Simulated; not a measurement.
# The cost of calculations on GeSiHClF

GeSiHClF has 5 atoms, and is taken here with a charge of +1 and with spin multiplicity 1. A run at the r²SCAN-D4/def2-SVP level (87 basis functions) finished in 1.4 s, on 2 threads of an Intel Xeon Platinum 8259CL (Cascade Lake). Every run below took under ten seconds.

Neighbour distances include: Ge–Cl 2.57 Å, Ge–Si 2.69 Å, Ge–F 1.76 Å, Si–Cl 2.13 Å. Single points, run with an electronic-structure code. Each one ran with 2 threads of an Intel Xeon Platinum 8259CL (Cascade Lake).
- r²SCAN-D4 (def2-SVP, 87 functions; no search from other starts): 1.4 s; energy −2926.20255 hartree, HOMO–LUMO gap 2.96 eV
- HF (STO-3G, 42 functions): 0.30 s; energy −2890.36874 hartree

No cost ratio is given, since the runs differ in settings.

The r²SCAN-D4/def2-SVP run was launched with `dft run input.yaml --threads 2 --pin off --max-ram 4350MiB --events-out events.jsonl --progress --plain --runs-dir runs`.

Times are wall-clock times, each measured once on a host shared with other jobs, which makes it rough. The times of the program are those of a development build of December 2026. Unless noted, its times include a search for a lower state from other starts. The results hold for the settings shown, and need not be converged.
